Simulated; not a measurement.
# How long does CCSD(T) take for C2H6N2OSi?

C2H6N2OSi (SMILES N=CC(=N)O[SiH3]) has 12 atoms, and is taken here as neutral and with spin multiplicity 1. A run at the CCSD(T)/def2-TZVPP level (281 basis functions) needed 4.6 min, on 4 threads of an Arm Neoverse V1. Every run below took under five minutes.

Neighbour distances include: Si–O 1.69 Å, C–O 1.34 Å, C–N 1.26 Å, C–C 1.50 Å. Single points, run with an electronic-structure code. Each one ran with 4 threads of an Arm Neoverse V1.

| Method | Basis | Energy (hartree) | Correlation energy (hartree) | HOMO–LUMO gap (eV) | Dipole (D) | Wall time | Notes |
| --- | --- | --- | --- | --- | --- | --- | --- |
| PBE-D4 | def2-TZVPP (281 functions) | −553.71082 | – | 3.70 | 0.72 | 3.0 s | also forces |
| r²SCAN-D4 | def2-TZVPP (281 functions) | −553.99420 | – | 4.13 | 0.70 | 5.5 s | also forces |
| PBE0-D4 | def2-TZVPP (281 functions) | −553.74315 | – | 6.25 | – | 3.8 s |  |
| ωB97M-V | def2-TZVPP (281 functions) | −554.04903 | – | 10.89 | 0.67 | 13 s | also forces |
| ωB97X-V | def2-TZVPP (281 functions) | −554.03194 | – | 11.04 | – | 9.0 s |  |
| B2PLYP | def2-TZVPP (281 functions) | −553.84208 | – | – | – | 8.0 s | 10 frozen orbitals |
| MP2 | def2-QZVPP (535 functions) | −553.22052 | −1.14859 | – | – | 34 s | 10 frozen orbitals |
| CCSD(T) | def2-TZVPP (281 functions) | −553.20802 | −1.15729 | – | – | 4.6 min | 10 frozen orbitals |

On like hardware and at like settings, r²SCAN-D4/def2-TZVPP took about 1.8 times as long as PBE-D4/def2-TZVPP, and ωB97M-V/def2-TZVPP about 4.3 times. No ratio to PBE-D4/def2-TZVPP is drawn for the other higher levels, since the runs differ in settings.

The CCSD(T)/def2-TZVPP run was launched with `dft run in.yaml --threads 4 --pin off --events-out ev --progress --plain --max-ram 10444MiB`.

Times are wall-clock times, each measured once on a host shared with other jobs, which makes it rough. The times of the program are those of a development build of December 2026. Unless noted, its times include a search for a lower state from other starts. Results belong to these settings; their convergence is not shown here.
